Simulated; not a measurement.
# BSiH3F: results and run times by method

BSiH3F has 6 atoms, and is taken here with a charge of −1 and with spin multiplicity 1. A run at the CCSD(T)/def2-TZVPPD level (176 basis functions) needed 21 s, on 2 threads of an Arm Neoverse V2. Every run below took under a minute.

Neighbour distances: B–Si 1.80 Å, Si–H 1.72 Å, F–H 0.98 Å, B–H 1.20 to 1.32 Å. No bond of normal length joins BSiH2 and HF, which come within 2.11 Å. Single points, run with an electronic-structure code. Settings: def2-TZVPPD (176 functions). Hardware for each run: 2 threads of an Arm Neoverse V2.
- PBE-D4: 1.2 s; energy −415.75025 hartree
- r²SCAN-D4: 2.8 s; energy −415.94131 hartree
- B3LYP-D4: 2.0 s; energy −416.06520 hartree
- PBE0-D4: 1.9 s; energy −415.77616 hartree, HOMO–LUMO gap 4.35 eV
- ωB97M-V: 6.0 s; energy −415.96117 hartree
- CCSD(T) (7 frozen orbitals): 21 s; energy −415.36438 hartree, correlation energy −0.57216 hartree

With matching settings and hardware, r²SCAN-D4 took about 2.2 times as long as PBE-D4, ωB97M-V about 4.8 times and CCSD(T) about 17 times.

The CCSD(T) run was launched with `dft run in.yaml --threads 2 --pin off --events-out ev --progress --plain --max-ram 4352MiB`.

Times are wall-clock times, each measured once on a shared host, where other jobs can slow it. The times of the program are those of a development build of December 2026. Unless noted, its times include a search for a lower state from other starts. Results belong to these settings; their convergence is not shown here.
